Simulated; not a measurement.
# Ba2ZnO3 at 2 levels of theory: results, times and hardware

The system is a crystal of composition Ba2ZnO3. A run at the r²SCAN level (6 atoms, 8×8×8 k mesh) needed 28 s, on 2 threads of an Arm Neoverse V1.

Cell: 6 atoms, space group Immm, edges of 6.386 Å, angles of 148.6°, 130.7° and 59.6°, 17.00 Å³ per atom. Single points with forces and stress, computed with an electronic-structure code. Settings: an 8×8×8 k mesh; no spin polarisation. Hardware for each run: 2 threads of an Arm Neoverse V1.

| Method | Basis | Gap (eV) | Pressure (GPa) | Largest force (eV/Å) | Wall time | Notes |
| --- | --- | --- | --- | --- | --- | --- |
| PBE | PAW, 420 eV | 2.02 | 2.2 | 0.175 | 12 s | also bands on a path |
| r²SCAN | PAW, 500 eV | 2.39 | 0.0 | 0.002 | 28 s |  |

No ratio is drawn from the two times, since the runs differ in settings.

The r²SCAN run was launched with `dft run input.yaml --threads 2 --pin off --max-ram 3686MiB --backend cpu --events-out ev --progress --plain --runs-dir out`.

Each time is the wall time of a single run on a shared host, where other jobs can slow it. The program was a development build of December 2026, and later builds may differ in speed. Gaps are read on the k mesh, which can miss the band edges. The results hold for the settings shown, and need not be converged.
